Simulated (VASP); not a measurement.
# Ba3Mg at 3 levels of theory: results, times and hardware

The system is a crystal of composition Ba3Mg. A run at the r²SCAN level (4 atoms, 4×4×4 k mesh) needed 3.7 min in VASP, with 1 MPI rank on an Intel Xeon. Every run below took under ten minutes.

Starting cell: 4 atoms, space group Pm-3m, edges of 5.700 Å, angles of 90°, 46.30 Å³ per atom. Relaxations of cell and atoms, run with VASP 6.6.1. Settings: plane waves to 600 eV with PAW (Ba_sv, Mg); no spin polarisation.
- LDA (8×8×8 mesh): 5.6 min with 1 MPI rank on an Intel Xeon; relaxed volume 43.12 Å³/atom, no gap
- PBEsol (3×3×3 mesh): 46 s with 1 MPI rank on an AMD EPYC (Zen 5); relaxed volume 48.95 Å³/atom, no gap

No cost ratio is given, since the runs differ in hardware and settings.

Another cell: 4 atoms, space group Pm-3m, edges of 5.913 Å, angles of 90°, 51.69 Å³ per atom. Single point, run with VASP 6.6.1. Settings: plane waves to 660 eV with PAW (Ba_sv, Mg); a 4×4×4 k mesh; no spin polarisation. r²SCAN took 3.7 min with 1 MPI rank on an Intel Xeon. Result: no gap, pressure 0.0 GPa.

The time of r²SCAN includes a first step with PBE, which took 57 s.

Each step of the r²SCAN run was launched with `mpirun -np 1 vasp_std > vasp.out`.

Each time is the wall time of a single run on a shared host, where other jobs can slow it. The results hold for the settings shown, and need not be converged.
